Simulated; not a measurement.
# MgB48N48: results and run times by method

The system is a supercell of composition MgB48N48. A run at the HSE06 level (97 atoms, 1×1×1 shifted k mesh) needed 11 s, on one NVIDIA GB200 GPU and 8 threads of an Arm Neoverse V2. Every run below took under a minute.

Cell: 97 atoms, edges of 7.623, 8.802 and 8.407 Å, angles of 90°, 5.82 Å³ per atom. Single point with forces, populations and analysis of states, run with an electronic-structure code. Settings: plane waves to 420 eV with PAW; a 1×1×1 shifted k mesh; no spin polarisation; symmetry off. HSE06 took 11 s on one NVIDIA GB200 GPU and 8 threads of an Arm Neoverse V2. Result: gap 4.53 eV, largest force 0.593 eV/Å.

The forces show that the atoms are well away from equilibrium.

Starting cell: 97 atoms, edges of 7.623, 8.802 and 8.407 Å, angles of 90°, 5.82 Å³ per atom. Its atoms' positions may differ from those above. Relaxation of the atoms, computed with an electronic-structure code. Further output: populations. Settings: plane waves to 420 eV with PAW; a 1×1×1 shifted k mesh; no spin polarisation; symmetry off. PBEsol took 18 s on one NVIDIA GB200 GPU and 8 threads of an Arm Neoverse V2. Result: gap 3.19 eV.

The HSE06 run was launched with `dft run in.yaml --threads 8 --pin off --max-ram 118750MiB --runs-dir r --events-out ev --progress --plain --backend cuda --devices 0, --max-vram 170GiB`.

Each time is the wall time of a single run on a host shared with other jobs, which makes it rough. Other jobs may have used the GPU too. The times of the program are those of a development build of December 2026. Gaps lie between the cell's highest filled and lowest empty level on the k mesh. The 1×1×1 mesh is coarse, and a denser one would cost more. Results belong to these settings; their convergence is not shown here.
